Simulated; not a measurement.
# CHN2: results and run times by method

CHN2 has 4 atoms, and is taken here with a charge of +1 and with spin multiplicity 3, which need not be its ground state. A run at the CCSDT(Q)/cc-pVDZ level (47 basis functions) took 5.1 min, on 1 thread of an AMD EPYC. Every run below took under ten minutes.

Neighbour distances: N–N 1.32 Å, C–N 1.32 Å, N–H 1.03 Å. Single points, computed with an electronic-structure code. Settings: cc-pVDZ (47 functions); unrestricted. Each one ran with 1 thread of an AMD EPYC.

| Method | Energy (hartree) | Correlation energy (hartree) | Wall time | Notes |
| --- | --- | --- | --- | --- |
| LDA | −146.35756 | – | 4.9 s |  |
| PBE | −147.45483 | – | 13 s |  |
| r²SCAN | −147.54751 | – | 20 s |  |
| HF | −146.86551 | – | 5.5 s |  |
| B3LYP | −147.62521 | – | 6.5 s |  |
| PBE0 | −147.45539 | – | 7.5 s |  |
| ωB97M-V | −147.58400 | – | 12 s |  |
| B2PLYP | −147.48646 | – | 14 s | 3 frozen orbitals |
| MP2 | −147.18833 | −0.32282 | 4.8 s | 3 frozen orbitals |
| RPA@PBE | −147.42460 | −0.60845 | 17 s | 3 frozen orbitals |
| CCSD(T) | −147.25657 | −0.39142 | 39 s | 3 frozen orbitals |
| CCSDT(Q) | −147.26001 | −0.39485 | 5.1 min | 3 frozen orbitals |

No ratio to PBE is drawn for the higher levels, because of searches for a lower state. ⟨S²⟩ of the unrestricted determinant reaches 2.44, against 2.00 for a pure spin state. CCSDT(Q) lies 3.44 millihartree below CCSD(T). The T1 diagnostic reaches 0.070, so coupled cluster is less dependable here than usual. A busy host probably lengthened the runs of LDA, HF and CCSD(T).

The CCSDT(Q) run was launched with `dft run in.yaml --threads 1 --pin off --events-out ev --progress --plain --max-ram 2393MiB`.

Each time is the wall time of a single run on a shared host, where other jobs can slow it. The times of the program are those of a development build of December 2026. Unless noted, its times include a search for a lower state from other starts. The results hold for the settings shown, and need not be converged.
